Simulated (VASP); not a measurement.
# Timings for Cs4Br: PBE and r²SCAN

The system is a crystal of composition Cs4Br. A run at the r²SCAN level (5 atoms, 6×6×6 k mesh) took 12 min in VASP, with 1 MPI rank on an Intel Xeon.

Cell: 5 atoms, space group Pm-3m, edges of 7.558 Å, angles of 90°, 86.35 Å³ per atom. Single points, run with VASP 6.6.1. Settings: a 6×6×6 k mesh; no spin polarisation.
- PBE (plane waves to 520 eV with PAW (Br, Cs_sv)): 2.5 min with 1 MPI rank on an AMD EPYC 9R45 (Zen 5); no gap, pressure 0.0 GPa
- r²SCAN (plane waves to 550 eV with PAW (Br, Cs_sv)): 12 min with 1 MPI rank on an Intel Xeon; no gap, pressure 0.0 GPa

No ratio is drawn from the two times, since the runs differ in hardware and settings. The time of r²SCAN includes a first step with PBE, which took 3.2 min.

Each step of the r²SCAN run was launched with `mpirun -np 1 vasp_std > vasp.out`.

Times are wall-clock times, each measured once on a host shared with other jobs, which makes it rough. The results hold for the settings shown, and need not be converged.
